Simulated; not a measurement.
# How long does r²SCAN take for MgB3H3O?

MgB3H3O has 8 atoms, and is taken here as neutral and with spin multiplicity 1. A run at the r²SCAN-D4/def2-SVP level (89 basis functions) needed 3.6 s, on 1 thread of an Arm Neoverse V1.

Neighbour distances include: Mg–O 2.45 Å, Mg–B 2.30 to 2.37 Å, B–O 1.28 to 1.34 Å, B–B 1.54 Å. Single points, run with an electronic-structure code. Each run used 1 thread of an Arm Neoverse V1.
- r²SCAN-D4 (def2-SVP, 89 functions; no search from other starts): 3.6 s; energy −351.31013 hartree
- HF (STO-3G, 32 functions): 0.20 s; energy −345.74623 hartree

No ratio is drawn from the two times, since the runs differ in settings.

The r²SCAN-D4/def2-SVP run was launched with `dft run input.yaml --threads 1 --pin off --max-ram 2610MiB --events-out events.jsonl --progress --plain --runs-dir runs`.

Each time is the wall time of a single run on a shared host, where other jobs can slow it. The times of the program are those of a development build of December 2026. Unless noted, its times include a search for a lower state from other starts. The results hold for the settings shown, and need not be converged.
